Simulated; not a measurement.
# Timings for CH5BeNaSn: HF and r²SCAN

CH5BeNaSn has 9 atoms, and is taken here as neutral and with spin multiplicity 1. A run at the r²SCAN-D4/def2-SVP level (89 basis functions) finished in 0.94 s, on 2 threads of an Intel Xeon 6975P-C (Granite Rapids). Every run below took under ten seconds.

Neighbour distances include: Na–Sn 3.04 Å, Sn–C 2.25 Å, Be–Sn 2.42 Å, Na–Be 2.61 Å. Single points, run with an electronic-structure code. Each run used 2 threads of an Intel Xeon 6975P-C (Granite Rapids).
- r²SCAN-D4 (def2-SVP, 89 functions; no search from other starts; core potential): 0.94 s; energy −432.31076 hartree
- HF (STO-3G, 51 functions): 0.30 s; energy −6177.85484 hartree

No ratio is drawn from the two times, since the runs differ in settings.

The r²SCAN-D4/def2-SVP run was launched with `dft run input.yaml --threads 2 --pin off --max-ram 4350MiB --events-out events.jsonl --progress --plain --runs-dir runs`.

Each time is the wall time of a single run on a host shared with other jobs, which makes it rough. The times of the program are those of a development build of December 2026. Unless noted, its times include a search for a lower state from other starts. Results belong to these settings; their convergence is not shown here.
